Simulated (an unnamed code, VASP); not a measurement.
# Li16Nb16HO48 at 3 levels of theory: results, times and hardware

The system is a supercell of composition Li16Nb16HO48 with a charge of +1 per cell. A run at the HSE06 level (81 atoms, 1×1×1 k mesh) took 91 s in the unnamed code, on 8 threads of an Intel Xeon Platinum 8488C (Sapphire Rapids), building on an earlier run.

Cell: 81 atoms, edges of 11.101 Å, angles of 55.7°, 10.76 Å³ per atom. Single points with forces, computed with the unnamed code. Settings: a 1×1×1 k mesh; no spin polarisation. Each one ran with 8 threads of an Intel Xeon Platinum 8488C (Sapphire Rapids).
- PBE (plane waves to 420 eV with PAW (an earlier set); started from an earlier run): 3.6 s; gap 3.52 eV, largest force 0.017 eV/Å
- r²SCAN (plane waves to 500 eV with PAW (an earlier set)): 13 s; gap 3.93 eV, largest force 0.424 eV/Å
- HSE06 (plane waves to 420 eV with PAW (an earlier set); started from an earlier run; also populations and analysis of states): 91 s; gap 4.98 eV, largest force 0.562 eV/Å

No ratio to PBE is drawn for r²SCAN or HSE06, since the runs differ in settings. The gap is 1.46 eV wider with HSE06 than with PBE.

Cell: 81 atoms, edges of 11.101 Å, angles of 55.7°, 10.76 Å³ per atom. Its atoms' positions may differ from those above. Single point with forces and stress, computed with VASP 6.6.1. Settings: plane waves to 720 eV with PAW (H, Li_sv, Nb_sv, O); a 1×1×1 k mesh; no spin polarisation; r²SCAN. Result: largest force 0.283 eV/Å.

The HSE06 run was launched with `dft run input.yaml --threads 8 --pin off --max-ram 19783MiB --backend cpu --events-out ev --progress --plain --runs-dir out`.

Times are wall-clock times, each measured once on a host shared with other jobs, which makes it rough. The times of the unnamed code are those of a development build of December 2026. Gaps lie between the cell's highest filled and lowest empty level on the k mesh. The 1×1×1 mesh is coarse, and a denser one would cost more. Results belong to these settings; their convergence is not shown here.
